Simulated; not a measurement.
The cost of calculations on C7H19NV

C7H19NV has 28 atoms, and is taken here with a charge of +1 and with spin multiplicity 1. A run at the PBE-QIDH/def2-TZVP level (407 basis functions) needed 43 s, on 6 threads of an Intel Xeon at 2.5 GHz, building on an earlier run. Every run below took under a minute.

Neighbour distances include: V–N 1.82 Å, V–C 2.03 to 2.84 Å, C–N 1.46 Å, C–C 1.53 Å. Single points, computed with an electronic-structure code. Settings: def2-TZVP (407 functions); no search from other starts. Each one ran with 6 threads of an Intel Xeon at 2.5 GHz.

Method    Energy (hartree)  HOMO–LUMO gap (eV)  Wall time  Notes
PBE-D4    −1276.15021       1.57                11 s       started from an earlier run
PBE0-D4   −1276.16915       4.03                24 s
PBE-QIDH  −1275.94847       –                   43 s       13 frozen orbitals; started from an earlier run

No ratio to PBE-D4 is drawn for PBE0-D4 or PBE-QIDH, because of different settings or a start from an earlier run.

The PBE-QIDH run was launched with:
    dft run in.yaml --threads 6 --pin off --events-out ev --progress --plain --max-ram 7833MiB

Each time is the wall time of a single run on a shared host, where other jobs can slow it. The times of the program are those of a development build of December 2026. Results belong to these settings; their convergence is not shown here.
